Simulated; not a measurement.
# What r²SCAN and CCSD(T) cost for C2FS

C2FS (SMILES F[C+]=C=S) has 4 atoms, and is taken here with a charge of +1 and with spin multiplicity 1. A run at the CCSD(T)/def2-TZVPP level (135 basis functions) needed 6.6 s, on 2 threads of an Intel Xeon 6975P-C (Granite Rapids).

Neighbour distances: C–S 1.52 Å, C–F 1.24 Å, C–C 1.38 Å. Single points, run with an electronic-structure code. Hardware for each run: 2 threads of an Intel Xeon 6975P-C (Granite Rapids).

| Method | Basis | Energy (hartree) | Correlation energy (hartree) | HOMO–LUMO gap (eV) | Wall time | Notes |
| --- | --- | --- | --- | --- | --- | --- |
| PBE0 | def2-TZVPD (160 functions) | −573.51161 | – | 2.43 | 1.3 s | also forces |
| CCSD(T) | def2-TZVPP (135 functions) | −573.05437 | −0.74381 | – | 6.6 s | 8 frozen orbitals |

No ratio is drawn from the two times, since the runs differ in settings.

Another geometry was used too. Neighbour distances: C–S 1.60 Å, C–F 1.24 Å, C–C 1.23 Å. Single point, computed with an electronic-structure code. Settings: def2-SVP (60 functions); no search from other starts. r²SCAN-D4 took 1.8 s on 2 threads of an Intel Xeon 6975P-C (Granite Rapids). Result: energy −573.37305 hartree.

The CCSD(T)/def2-TZVPP run was launched with `dft run input.yaml --threads 2 --pin off --max-ram 4350MiB --events-out events.jsonl --progress --plain --runs-dir runs`.

Times are wall-clock times, each measured once on a shared host, where other jobs can slow it. The times of the program are those of a development build of December 2026. Unless noted, its times include a search for a lower state from other starts. The results hold for the settings shown, and need not be converged.
